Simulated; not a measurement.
# How long does PBE0 take for CHOSSi?

CHOSSi (SMILES O=C[Si]=S) has 5 atoms, and is taken here as neutral and with spin multiplicity 2. A geometry optimisation at the PBE0/def2-SVP level (69 basis functions) took 61 s, on 2 threads of an Arm Neoverse N1. Every run below took under five minutes.

Neighbour distances at the start: Si–S 1.99 Å, Si–C 1.88 Å, C–O 1.22 Å, C–H 1.11 Å. Geometry optimisations, run with an electronic-structure code. Settings: unrestricted.
- r²SCAN (STO-3G, 29 functions): 71 s on 1 thread of an Arm Neoverse V1; energy −792.18674 hartree, dipole 1.36 D
- PBE0 (def2-SVP, 69 functions): 61 s on 2 threads of an Arm Neoverse N1; energy −800.87991 hartree, dipole 2.10 D

No cost ratio is given, since the runs differ in hardware and settings.

The PBE0/def2-SVP run was launched with `dft run input.yaml --threads 2 --pin off --max-ram 3072MiB --backend cpu --events-out ev --progress --plain --runs-dir out`.

Each time is the wall time of a single run on a shared host, where other jobs can slow it. The program was a development build of December 2026, and later builds may differ in speed. Unless noted, its times include a search for a lower state from other starts. The results hold for the settings shown, and need not be converged.
